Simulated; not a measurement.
# How long does r²SCANh take for GeH3Cl?

GeH3Cl has 5 atoms, and is taken here as neutral and with spin multiplicity 1. A geometry optimisation at the r²SCANh-D4/def2-SVP level (65 basis functions) needed 24 s, on 1 thread of an Arm Neoverse V1. Every run below took under a minute.

Neighbour distances at the start: Ge–Cl 2.19 Å, Ge–H 1.60 Å, H–H 0.72 Å. No bond of normal length joins GeHCl and H2, which come within 2.58 Å. Geometry optimisation, computed with an electronic-structure code. Settings: def2-SVP (65 functions). r²SCANh-D4 took 24 s on 1 thread of an Arm Neoverse V1. Result: energy −2538.52977 hartree, dipole 2.14 D.

Neighbour distances at the start: Ge–Cl 2.23 Å, Ge–H 1.63 Å, H–H 0.72 Å. No bond of normal length joins GeHCl and H2, which come within 2.59 Å. Geometry optimisation, run with an electronic-structure code. Settings: def2-SVP (65 functions). revPBE-D4 took 6.1 s on 1 thread of an Arm Neoverse V1. Result: energy −2538.34555 hartree, dipole 2.00 D.

The r²SCANh-D4 run was launched with `dft run input.yaml --threads 1 --pin off --max-ram 2048MiB --backend cpu --events-out ev --progress --plain --runs-dir out`.

Each time is the wall time of a single run on a host shared with other jobs, which makes it rough. The times of the program are those of a development build of December 2026. Unless noted, its times include a search for a lower state from other starts. Results belong to these settings; their convergence is not shown here.
